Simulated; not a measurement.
# Timings for SnGeNH6Cl: r²SCAN, CCSD(T) and more

SnGeNH6Cl (SMILES [Cl][SnH-][NH2+][GeH3]) has 10 atoms, and is taken here as neutral and with spin multiplicity 1. A run at the CCSD(T)/def2-SVP level (120 basis functions) needed 17 s, on 2 threads of an Intel Xeon 6975P-C (Granite Rapids). Every run below took under a minute.

Neighbour distances include: Sn–Cl 2.46 Å, Sn–N 2.38 Å, Ge–N 1.90 Å, Sn–H 1.80 Å. Single points, run with an electronic-structure code. Settings: core potential. Hardware for each run: 2 threads of an Intel Xeon 6975P-C (Granite Rapids).
- PBE0 (def2-TZVPD, 247 functions; also forces): 8.7 s; energy −2809.49107 hartree, HOMO–LUMO gap 4.96 eV, dipole 4.82 D
- MP2 (def2-TZVPP, 255 functions; 19 frozen orbitals): 6.6 s; energy −2807.26331 hartree, correlation energy −1.00047 hartree
- CCSD(T) (def2-SVP, 120 functions; 19 frozen orbitals): 17 s; energy −2806.48036 hartree, correlation energy −0.71541 hartree

No ratio to PBE0/def2-TZVPD is drawn for MP2/def2-TZVPP or CCSD(T)/def2-SVP, since the runs differ in settings.

Another geometry was used too. Neighbour distances include: Sn–Cl 2.36 Å, Sn–N 2.61 Å, Ge–N 1.85 Å, Sn–H 1.90 Å. Single point, run with an electronic-structure code. Settings: def2-SVP (120 functions); no search from other starts; core potential. r²SCAN-D4 took 1.8 s on 2 threads of an Intel Xeon 6975P-C (Granite Rapids). Result: energy −2809.47518 hartree, HOMO–LUMO gap 3.54 eV.

The CCSD(T)/def2-SVP run was launched with `dft run input.yaml --threads 2 --pin off --max-ram 4350MiB --events-out events.jsonl --progress --plain --runs-dir runs`.

Each time is the wall time of a single run on a shared host, where other jobs can slow it. The times of the program are those of a development build of December 2026. Unless noted, its times include a search for a lower state from other starts. Results belong to these settings; their convergence is not shown here.
